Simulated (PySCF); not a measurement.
C5H10N2OSi: results and run times by method

C5H10N2OSi (SMILES CCO[SiH2]n1ccnc1) has 19 atoms, and is taken here as neutral and with spin multiplicity 1. An NMR calculation at the PBE0/pcSseg-1 level (210 basis functions) needed 75 s in PySCF, on 1 thread of an AMD EPYC.

Neighbour distances include: Si–O 1.65 Å, Si–N 1.77 Å, C–O 1.41 Å, C–N 1.30 to 1.38 Å. NMR calculations, run with PySCF 2.14.0 (with in-house routines). Settings: pcSseg-1 (210 functions); density fitting. Each one ran with 1 thread of an AMD EPYC.

Method     Mean C shielding (ppm)  Mean H shielding (ppm)  HOMO–LUMO gap (eV)  Wall time  Notes
CAM-B3LYP  82.7                    27.08                   9.26                1.7 min
PBE0       86.9                    26.98                   6.86                75 s       also field gradients

No ratio is drawn from the two times, since the runs differ in settings.

Times are wall-clock times, each measured once on a host shared with other jobs, which makes it rough. The results hold for the settings shown, and need not be converged.
